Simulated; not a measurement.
# The cost of calculations on Si2NH5OF2

Si2NH5OF2 has 11 atoms, and is taken here with a charge of +1 and with spin multiplicity 2. A run at the CCSD(T)/def2-TZVPP level (278 basis functions) took 13 s, on one NVIDIA H100 GPU and 2 threads of an AMD EPYC 7R13 (Zen 3).

Neighbour distances include: Si–F 1.59 to 1.60 Å, Si–O 1.63 Å, Si–N 1.71 Å, Si–H 1.47 to 1.48 Å. Single points, run with an electronic-structure code. Settings: unrestricted. Each run used one NVIDIA H100 GPU and 2 threads of an AMD EPYC 7R13 (Zen 3).

| Method | Basis | Energy (hartree) | Correlation energy (hartree) | Wall time | Notes |
| --- | --- | --- | --- | --- | --- |
| PBE-D4 | def2-TZVPP (278 functions) | −911.05875 | – | 3.8 s |  |
| r²SCAN-D4 | def2-TZVPP (278 functions) | −911.49513 | – | 4.1 s |  |
| B3LYP-D4 | def2-TZVPP (278 functions) | −911.74148 | – | 2.7 s |  |
| PBE0-D4 | def2-TZVPP (278 functions) | −911.10764 | – | 2.5 s |  |
| ωB97M-V | def2-TZVPP (278 functions) | −911.54783 | – | 3.8 s |  |
| B2PLYP | def2-TZVPP (278 functions) | −911.25019 | – | 3.4 s | 14 frozen orbitals |
| MP2 | def2-QZVPP (518 functions) | −910.31936 | −1.23057 | 7.5 s | 14 frozen orbitals |
| CCSD(T) | def2-TZVPP (278 functions) | −910.26076 | −1.20781 | 13 s | 14 frozen orbitals |

No ratio to PBE-D4/def2-TZVPP is drawn for the higher levels, because of different settings or searches for a lower state.

The CCSD(T)/def2-TZVPP run was launched with `dft run in.yaml --threads 2 --pin off --events-out ev --progress --plain --max-ram 20480MiB --backend cuda --devices 0, --max-vram 18GiB`.

Each time is the wall time of a single run on a host shared with other jobs, which makes it rough. Other jobs may have used the GPU too. The times of the program are those of a development build of December 2026. Unless noted, its times include a search for a lower state from other starts. The results hold for the settings shown, and need not be converged.
